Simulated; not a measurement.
# SrGa11O18 at 3 levels of theory: results, times and hardware

The system is a supercell of composition SrGa11O18. A run at the HSE06 level (30 atoms, 1×1×1 shifted k mesh) needed 34 s, on 8 threads of an AMD EPYC 9R45 (Zen 5), building on an earlier run. Every run below took under a minute.

Cell: 30 atoms, edges of 9.250, 5.877 and 6.416 Å, angles of 103.3°, 103.9° and 90°, 10.96 Å³ per atom. Single points with forces, computed with an electronic-structure code. Settings: a 1×1×1 shifted k mesh; spin-polarised; total moment held. Each one ran with 8 threads of an AMD EPYC 9R45 (Zen 5).

| Method | Basis | Gap (eV) | Largest force (eV/Å) | Net moment (μB) | Wall time | Notes |
| --- | --- | --- | --- | --- | --- | --- |
| PBE | PAW (an earlier set), 550 eV | 0.07 | 0.023 | 1.00 | 3.3 s |  |
| r²SCAN | PAW (an earlier set), 500 eV | 0.13 | 0.382 | 1.00 | 4.8 s |  |
| HSE06 | PAW (an earlier set), 420 eV | 0.72 | 0.491 | 1.00 | 34 s | started from an earlier run; also populations, field gradients and analysis of states |

No ratio to PBE is drawn for r²SCAN or HSE06, since the runs differ in settings. At one k point in this cell, the results of HSE06 may be off.

The HSE06 run was launched with `dft run input.yaml --threads 8 --pin off --max-ram 18841MiB --backend cpu --events-out ev --progress --plain --runs-dir out`.

Times are wall-clock times, each measured once on a shared host, where other jobs can slow it. The times of the program are those of a development build of December 2026. With spin, its times can include a search for a lower state. Gaps lie between the cell's highest filled and lowest empty level on the k mesh. The 1×1×1 mesh is coarse, and a denser one would cost more. Results belong to these settings; their convergence is not shown here.
